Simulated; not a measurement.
The cost of calculations on B2SiH4F

B2SiH4F has 8 atoms, and is taken here as neutral and with spin multiplicity 2. A run at the r²SCAN-D4/def2-SVP level (80 basis functions) finished in 4.8 s, on 1 thread of an Arm Neoverse V1. Every run below took under ten seconds.

Neighbour distances include: B–Si 2.07 Å, B–F 1.31 Å, B–B 1.57 Å, Si–H 1.47 Å. Single points, run with an electronic-structure code. Settings: unrestricted. Each run used 1 thread of an Arm Neoverse V1.

Method     Basis                    Energy (hartree)  Wall time  Notes
r²SCAN-D4  def2-SVP (80 functions)  −441.07651        4.8 s      no search from other starts
HF         STO-3G (28 functions)    −434.65108        0.20 s

No ratio is drawn from the two times, since the runs differ in settings.

The r²SCAN-D4/def2-SVP run was launched with:
    dft run input.yaml --threads 1 --pin off --max-ram 2610MiB --events-out events.jsonl --progress --plain --runs-dir runs

Each time is the wall time of a single run on a host shared with other jobs, which makes it rough. The program was a development build of December 2026, and later builds may differ in speed. Unless noted, its times include a search for a lower state from other starts. Results belong to these settings; their convergence is not shown here.
